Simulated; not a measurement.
# Timings for Be5Te5: PBE, RPA@PBE and more

Be5Te5 has 10 atoms, and is taken here with a charge of −1 and with spin multiplicity 2. A run at the RPA@PBE/def2-SVPD level (235 basis functions) needed 52 s, on 4 threads of an Arm Neoverse V2, building on an earlier run. Every run below took under a minute.

Neighbour distances: Be–Te 2.27 to 2.47 Å, Be–Be 2.29 to 2.35 Å. Single points, run with an electronic-structure code. Settings: unrestricted; no search from other starts; core potential; started from an earlier run. Each one ran with 4 threads of an Arm Neoverse V2.
- PBE-D4 (def2-SVPD, 235 functions): 16 s; energy −1414.09124 hartree
- r²SCAN-D4 (def2-SVP, 175 functions): 27 s; energy −1414.72634 hartree
- PBE0-D4 (def2-SVPD, 235 functions): 29 s; energy −1414.21153 hartree
- B2PLYP (def2-SVP, 175 functions; 20 frozen orbitals): 25 s; energy −1412.68060 hartree
- MP2 (def2-SVPD, 235 functions; 20 frozen orbitals): 31 s; energy −1409.31683 hartree, correlation energy −0.81661 hartree
- RPA@PBE (def2-SVPD, 235 functions; 20 frozen orbitals): 52 s; energy −1409.68198 hartree, correlation energy −1.26093 hartree

No ratio to PBE-D4/def2-SVPD is drawn for the higher levels, because of different settings or a start from an earlier run.

The RPA@PBE/def2-SVPD run was launched with `dft run in.yaml --threads 4 --pin off --events-out ev --progress --plain --max-ram 6963MiB`.

Each time is the wall time of a single run on a host shared with other jobs, which makes it rough. The times of the program are those of a development build of December 2026. The results hold for the settings shown, and need not be converged.
